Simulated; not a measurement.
IrP2H11: results and run times by method

IrP2H11 has 14 atoms, and is taken here with a charge of +1 and with spin multiplicity 2. A run at the PBE0-D4/def2-TZVP level (180 basis functions) needed 30 s, on 2 threads of an Arm Neoverse V1, building on an earlier run. Every run below took under five minutes.

Neighbour distances: Ir–P 2.30 Å, Ir–H 1.65 Å, P–H 1.43 Å. Single points, computed with an electronic-structure code. Settings: core potential. Hardware for each run: 2 threads of an Arm Neoverse V1.

Method     Basis                       Energy (hartree)  Wall time  Notes
PBE-D4     def2-TZVP (180 functions)   −793.11873        18 s       unrestricted; no search from other starts; started from an earlier run
r²SCAN-D4  def2-TZVP (180 functions)   −793.39298        41 s       unrestricted; no search from other starts; started from an earlier run
PBE0-D4    def2-TZVP (180 functions)   −793.11710        30 s       unrestricted; no search from other starts; started from an earlier run
ωB97M-V    def2-mTZVP (113 functions)  −794.58610        1.9 min    restricted open-shell; scalar-relativistic; also forces

No ratio to PBE-D4/def2-TZVP is drawn for r²SCAN-D4/def2-TZVP, PBE0-D4/def2-TZVP or ωB97M-V/def2-mTZVP, because of different settings or a start from an earlier run.

The PBE0-D4/def2-TZVP run was launched with:
    dft run in.yaml --threads 2 --pin off --events-out ev --progress --plain --max-ram 4352MiB

Times are wall-clock times, each measured once on a shared host, where other jobs can slow it. The program was a development build of December 2026, and later builds may differ in speed. Unless noted, its times include a search for a lower state from other starts. Results belong to these settings; their convergence is not shown here.
